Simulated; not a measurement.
# How long does CCSD(T) take for AlSi2HO?

AlSi2HO has 5 atoms, and is taken here as neutral and with spin multiplicity 1. A run at the CCSD(T)/def2-TZVP level (148 basis functions) took 20 s, on 1 thread of an Intel Xeon 6975P-C (Granite Rapids). Every run below took under a minute.

Neighbour distances: Si–Si 2.18 Å, Al–Si 2.38 Å, Al–O 1.69 Å, O–H 0.96 Å. Single points, computed with an electronic-structure code. Each one ran with 1 thread of an Intel Xeon 6975P-C (Granite Rapids).

| Method | Basis | Energy (hartree) | Correlation energy (hartree) | HOMO–LUMO gap (eV) | Dipole (D) | Wall time | Notes |
| --- | --- | --- | --- | --- | --- | --- | --- |
| PBE0 | def2-TZVPD (178 functions) | −896.85051 | – | 2.60 | 2.13 | 5.7 s | also forces |
| CCSD(T) | def2-TZVP (148 functions) | −895.82244 | −0.57137 | – | – | 20 s | 16 frozen orbitals |

No ratio is drawn from the two times, since the runs differ in settings.

Another geometry was used too. Neighbour distances: Si–Si 2.23 Å, Al–Si 2.42 to 2.45 Å, Al–O 1.68 Å, O–H 0.95 Å. Single point, run with an electronic-structure code. Settings: def2-SVP (73 functions); no search from other starts. r²SCAN-D4 took 1.4 s on 1 thread of an Intel Xeon 6975P-C (Granite Rapids). Result: energy −896.78879 hartree, HOMO–LUMO gap 1.17 eV.

The CCSD(T)/def2-TZVP run was launched with `dft run input.yaml --threads 1 --pin off --max-ram 2610MiB --events-out events.jsonl --progress --plain --runs-dir runs`.

Each time is the wall time of a single run on a host shared with other jobs, which makes it rough. The program was a development build of December 2026, and later builds may differ in speed. Unless noted, its times include a search for a lower state from other starts. The results hold for the settings shown, and need not be converged.
